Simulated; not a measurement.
# What PBE and r²SCAN cost for Zr3Zn

The system is a crystal of composition Zr3Zn. A relaxation of cell and atoms at the r²SCAN level (4 atoms, 16×16×16 k mesh) finished in 5.8 min, on 1 thread of an Arm Neoverse V2.

Starting cell: 4 atoms, space group I4/mmm, edges of 5.416 Å, angles of 133.4°, 133.4° and 68°, 20.57 Å³ per atom. Relaxations of cell and atoms, computed with an electronic-structure code. Settings: no spin polarisation.
- PBE (plane waves to 420 eV with PAW; 16×16×16 mesh; also fields on a grid): 2.7 min on 1 thread of an Intel Xeon 6975P-C (Granite Rapids); relaxed volume 20.71 Å³/atom, no gap
- PBEsol (plane waves to 420 eV with PAW; 14×14×14 mesh): 83 s on 2 threads of an Arm Neoverse V2; relaxed volume 19.81 Å³/atom, no gap
- r²SCAN (plane waves to 500 eV with PAW; 16×16×16 mesh): 5.8 min on 1 thread of an Arm Neoverse V2; relaxed volume 20.56 Å³/atom, no gap

No ratio to PBE is drawn for r²SCAN, since the runs differ in hardware and settings.

The r²SCAN run was launched with `dft run input.yaml --threads 1 --pin off --max-ram 2560MiB --backend cpu --events-out ev --progress --plain --runs-dir out`.

Each time is the wall time of a single run on a host shared with other jobs, which makes it rough. The times of the program are those of a development build of December 2026. The results hold for the settings shown, and need not be converged.
